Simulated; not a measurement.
# C6H3NOS: results and run times by method

C6H3NOS (SMILES C#Cc1cc(C=O)ns1) has 12 atoms, and is taken here as neutral and with spin multiplicity 1. A run at the r²SCAN-D4/def2-SVP level (145 basis functions) finished in 1.9 s, on 4 threads of an Arm Neoverse V2. Every run below took under ten seconds.

Neighbour distances include: N–S 1.61 Å, C–S 1.74 Å, C–O 1.20 Å, C–N 1.32 Å. Single points, computed with an electronic-structure code. Hardware for each run: 4 threads of an Arm Neoverse V2.
- r²SCAN-D4 (def2-SVP, 145 functions; no search from other starts): 1.9 s; energy −757.89863 hartree
- HF (STO-3G, 52 functions): 0.20 s; energy −746.78968 hartree

No ratio is drawn from the two times, since the runs differ in settings.

The r²SCAN-D4/def2-SVP run was launched with `dft run input.yaml --threads 4 --pin off --max-ram 7830MiB --events-out events.jsonl --progress --plain --runs-dir runs`.

Times are wall-clock times, each measured once on a host shared with other jobs, which makes it rough. The program was a development build of December 2026, and later builds may differ in speed. Unless noted, its times include a search for a lower state from other starts. The results hold for the settings shown, and need not be converged.
